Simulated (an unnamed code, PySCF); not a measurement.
The cost of calculations on C5H5FP2

C5H5FP2 (SMILES Cc1ccpc(F)p1) has 13 atoms, and is taken here as neutral and with spin multiplicity 1.

Neighbour distances: C–P 1.73 to 1.75 Å, C–F 1.37 Å, C–C 1.38 to 1.50 Å, C–H 1.08 to 1.09 Å. Single points, run with the unnamed code. Each one ran with 4 threads of an Arm Neoverse V1.

Method     Basis                     Energy (hartree)  Wall time  Notes
r²SCAN-D4  def2-SVP (145 functions)  −975.42028        2.2 s      no search from other starts
HF         STO-3G (53 functions)     −961.75879        0.24 s

No ratio is drawn from the two times, since the runs differ in settings.

Another geometry was used too. Neighbour distances: C–P 1.74 to 1.75 Å, C–F 1.34 Å, C–C 1.39 to 1.51 Å, C–H 1.10 Å. TDDFT calculation with polarisability, run with PySCF 2.14.0 (with in-house routines). Settings: def2-SVPD (211 functions); density fitting; continuum solvent, methanol; CAM-B3LYP (6 singlets). Result: lowest singlet excitation 4.09 eV, HOMO–LUMO gap 7.19 eV.

The r²SCAN-D4/def2-SVP run was launched with:
    dft run input.yaml --threads 4 --pin off --max-ram 7830MiB --events-out events.jsonl --progress --plain --runs-dir runs

Times are wall-clock times, each measured once on a shared host, where other jobs can slow it. The times of the unnamed code are those of a development build of December 2026. Unless noted, its times include a search for a lower state from other starts. Results belong to these settings; their convergence is not shown here.
